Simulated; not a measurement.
# Ge20H28 at 3 levels of theory: results, times and hardware

Ge20H28 has 48 atoms, and is taken here with a charge of +1 and with spin multiplicity 2. A run at the PBE0-D4/def2-TZVP level (1128 basis functions) needed 36 s, on one NVIDIA H100 GPU and 11 threads of an AMD EPYC 7R13 (Zen 3). Every run below took under a minute.

Neighbour distances: Ge–Ge 2.45 to 2.46 Å, Ge–H 1.55 to 1.56 Å. Single points, computed with an electronic-structure code. Settings: def2-TZVP (1128 functions); unrestricted; no search from other starts; density fitting. Hardware for each run: one NVIDIA H100 GPU and 11 threads of an AMD EPYC 7R13 (Zen 3).

| Method | Energy (hartree) | Wall time | Notes |
| --- | --- | --- | --- |
| PBE-D4 | −41550.88072 | 17 s | started from an earlier run |
| revPBE-D4 | −41554.06981 | 18 s | started from an earlier run |
| PBE0-D4 | −41551.97592 | 36 s |  |

No ratio to PBE-D4 is drawn for PBE0-D4, since the runs differ in settings.

The PBE0-D4 run was launched with `dft run in.yaml --threads 11 --pin off --events-out ev --progress --plain --max-ram 174080MiB --backend cuda --devices 0, --max-vram 75GiB`.

Times are wall-clock times, each measured once on a shared host, where other jobs can slow it. The program was a development build of December 2026, and later builds may differ in speed. Results belong to these settings; their convergence is not shown here.
